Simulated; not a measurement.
# Timings for CH2FTe: PBE, CCSD(T) and more

CH2FTe has 5 atoms, and is taken here with a charge of −1 and with spin multiplicity 1. A run at the CCSD(T)/def2-TZVPPD level (170 basis functions) took 69 s, on 2 threads of an Arm Neoverse V1. Every run below took under five minutes.

Neighbour distances: Te–F 2.21 Å, C–Te 1.98 Å, Te–H 1.67 Å, C–H 1.12 Å. Single points, run with an electronic-structure code. Settings: def2-TZVPPD (170 functions); core potential. Each one ran with 2 threads of an Arm Neoverse V1.

| Method | Energy (hartree) | Correlation energy (hartree) | HOMO–LUMO gap (eV) | Wall time | Notes |
| --- | --- | --- | --- | --- | --- |
| PBE-D4 | −407.02560 | – | – | 2.0 s |  |
| r²SCAN-D4 | −407.20545 | – | – | 3.7 s |  |
| B3LYP-D4 | −407.26628 | – | – | 2.9 s |  |
| PBE0-D4 | −407.02863 | – | 4.06 | 2.6 s |  |
| ωB97M-V | −407.08372 | – | – | 9.0 s |  |
| CCSD(T) | −406.35305 | −0.94793 | – | 69 s | 6 frozen orbitals |

At the same numerical settings on the same kind of machine, r²SCAN-D4 took about 1.9 times as long as PBE-D4, ωB97M-V about 4.6 times and CCSD(T) about 35 times.

The CCSD(T) run was launched with `dft run in.yaml --threads 2 --pin off --events-out ev --progress --plain --max-ram 4352MiB`.

Times are wall-clock times, each measured once on a host shared with other jobs, which makes it rough. The times of the program are those of a development build of December 2026. Unless noted, its times include a search for a lower state from other starts. Results belong to these settings; their convergence is not shown here.
